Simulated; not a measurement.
# Timings for AlH2Se: PBE, CCSD(T) and more

AlH2Se has 4 atoms, and is taken here with a charge of −1 and with spin multiplicity 1. A run at the CCSD(T)/def2-TZVPPD level (139 basis functions) needed 9.5 s, on 2 threads of an Intel Xeon Platinum 8259CL (Cascade Lake). Every run below took under ten seconds.

Neighbour distances: Al–Se 2.51 Å, Se–H 1.47 Å, Al–H 1.68 Å. Single points, computed with an electronic-structure code. Settings: def2-TZVPPD (139 functions). Each one ran with 2 threads of an Intel Xeon Platinum 8259CL (Cascade Lake).

| Method | Energy (hartree) | Correlation energy (hartree) | HOMO–LUMO gap (eV) | Wall time | Notes |
| --- | --- | --- | --- | --- | --- |
| PBE-D4 | −2644.74143 | – | – | 1.3 s |  |
| r²SCAN-D4 | −2645.19629 | – | – | 2.5 s |  |
| B3LYP-D4 | −2645.30793 | – | – | 2.1 s |  |
| PBE0-D4 | −2644.84031 | – | 3.38 | 1.9 s |  |
| ωB97M-V | −2645.08020 | – | – | 6.0 s |  |
| CCSD(T) | −2643.36626 | −0.40392 | – | 9.5 s | 14 frozen orbitals |

With matching settings and hardware, r²SCAN-D4 took about 1.9 times as long as PBE-D4, ωB97M-V about 4.6 times and CCSD(T) about 7.3 times.

The CCSD(T) run was launched with `dft run in.yaml --threads 2 --pin off --events-out ev --progress --plain --max-ram 4352MiB`.

Each time is the wall time of a single run on a shared host, where other jobs can slow it. The times of the program are those of a development build of December 2026. Unless noted, its times include a search for a lower state from other starts. Results belong to these settings; their convergence is not shown here.
